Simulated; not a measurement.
MgAl3 at 10 levels of theory: results, times and hardware

MgAl3 has 4 atoms, and is taken here as neutral and with spin multiplicity 4, which need not be its ground state. A run at the CCSD(T)/def2-TZVPP level (158 basis functions) took 43 s, on 4 threads of an Arm Neoverse V1, building on an earlier run. Every run below took under a minute.

Neighbour distances: Al–Al 2.76 to 2.77 Å, Mg–Al 2.79 to 2.80 Å. Single points, computed with an electronic-structure code. Settings: unrestricted; no search from other starts. Hardware for each run: 4 threads of an Arm Neoverse V1.

Method        Basis                       Energy (hartree)  Correlation energy (hartree)  Wall time  Notes
PBE-D4        def2-TZVP (143 functions)   −926.80781        –                             2.1 s      started from an earlier run
r²SCAN-D4     def2-TZVP (143 functions)   −927.21185        –                             7.0 s      started from an earlier run
HF            6-31G (52 functions)        −925.20976        –                             0.40 s
CAM-B3LYP-D4  def2-TZVP (143 functions)   −927.30099        –                             6.0 s      started from an earlier run
HSE06-D4      def2-TZVP (143 functions)   −926.86018        –                             3.4 s      started from an earlier run
PBE0-D4       def2-TZVP (143 functions)   −926.88240        –                             3.1 s      started from an earlier run
PBE-QIDH      def2-TZVP (143 functions)   −926.55960        –                             6.5 s      16 frozen orbitals; started from an earlier run
MP2           def2-TZVP (143 functions)   −925.67504        −0.36890                      2.1 s      16 frozen orbitals; started from an earlier run
RPA@PBE       def2-TZVP (143 functions)   −925.93163        −0.66677                      3.2 s      16 frozen orbitals; started from an earlier run
CCSD(T)       def2-TZVPP (158 functions)  −925.73845        −0.43216                      43 s       16 frozen orbitals; started from an earlier run

No ratio to PBE-D4/def2-TZVP is drawn for the higher levels, because of different settings or a start from an earlier run. ⟨S²⟩ of the unrestricted determinant reaches 4.06, against 3.75 for a pure spin state. The T1 diagnostic reaches 0.046, so coupled cluster is less dependable here than usual.

The CCSD(T)/def2-TZVPP run was launched with:
    dft run in.yaml --threads 4 --pin off --events-out ev --progress --plain --max-ram 3916MiB

Times are wall-clock times, each measured once on a host shared with other jobs, which makes it rough. The program was a development build of December 2026, and later builds may differ in speed. The results hold for the settings shown, and need not be converged.
